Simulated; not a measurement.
CaSiN2 at 4 levels of theory: results, times and hardware

The system is a crystal of composition CaSiN2. A run at the HSE06 level (8 atoms, 4×4×2 k mesh) needed 33 s, on one NVIDIA H100 GPU and 2 threads of an AMD EPYC 7R13 (Zen 3). Every run below took under a minute.

Cell: 8 atoms, space group P4/nmm, edges of 3.344, 3.344 and 8.234 Å, angles of 90°, 11.51 Å³ per atom. Single points with forces, stress and bands on a path, computed with an electronic-structure code. Settings: no spin polarisation.

Method  Basis        k mesh  Gap (eV)  Pressure (GPa)  Largest force (eV/Å)  Wall time  Hardware                                            Notes
PBE     PAW, 420 eV  8×8×4   1.64      3.3             0.348                 4.7 s      2 threads, AMD EPYC 7R13 (Zen 3)
r²SCAN  PAW, 500 eV  8×8×4   2.07      0.0             0.000                 7.4 s      2 threads, AMD EPYC 7R13 (Zen 3)
HSE06   PAW, 420 eV  4×4×2   2.70      −1.8            0.146                 33 s       1 × NVIDIA H100 + 2 threads, AMD EPYC 7R13 (Zen 3)  also fields on a grid
PBE0    PAW, 420 eV  4×4×2   3.40      −1.9            0.162                 21 s       1 × NVIDIA H100 + 2 threads, AMD EPYC 7R13 (Zen 3)

No ratio to PBE is drawn for r²SCAN, HSE06 or PBE0, since the runs differ in hardware or settings.

Starting cell: 8 atoms, space group P4/nmm, edges of 3.366, 3.366 and 8.288 Å, angles of 90°, 11.74 Å³ per atom. Relaxation of cell and atoms, computed with an electronic-structure code. Settings: plane waves to 500 eV with PAW; an 8×8×4 k mesh; no spin polarisation. r²SCAN took 38 s on 2 threads of an AMD EPYC 7R13 (Zen 3). Result: relaxed volume 11.51 Å³/atom, gap 2.07 eV.

The r²SCAN (relaxation) run was launched with:
    dft run input.yaml --threads 2 --pin off --max-ram 20275MiB --backend cpu --events-out ev --progress --plain --runs-dir out

Times are wall-clock times, each measured once on a host shared with other jobs, which makes it rough. Other jobs may have used the GPU too. The program was a development build of December 2026, and later builds may differ in speed. Gaps are read on the k mesh, which can miss the band edges. The results hold for the settings shown, and need not be converged.
